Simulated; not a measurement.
# Timings for CH8Al2Si: HF and r²SCAN

CH8Al2Si has 12 atoms, and is taken here as neutral and with spin multiplicity 1. A run at the r²SCAN-D4/def2-SVP level (108 basis functions) took 1.2 s, on 2 threads of an Intel Xeon 6975P-C (Granite Rapids).

Neighbour distances include: Al–Al 2.66 Å, Si–C 1.91 Å, Al–C 1.99 to 2.01 Å, Si–H 1.47 Å. Single points, run with an electronic-structure code. Each one ran with 2 threads of an Intel Xeon 6975P-C (Granite Rapids).
- r²SCAN-D4 (def2-SVP, 108 functions; no search from other starts): 1.2 s; energy −816.84972 hartree, HOMO–LUMO gap 4.26 eV
- HF (STO-3G, 40 functions): 0.18 s; energy −805.65335 hartree

No cost ratio is given, since the runs differ in settings.

The r²SCAN-D4/def2-SVP run was launched with `dft run input.yaml --threads 2 --pin off --max-ram 4350MiB --events-out events.jsonl --progress --plain --runs-dir runs`.

Times are wall-clock times, each measured once on a shared host, where other jobs can slow it. The program was a development build of December 2026, and later builds may differ in speed. Unless noted, its times include a search for a lower state from other starts. Results belong to these settings; their convergence is not shown here.
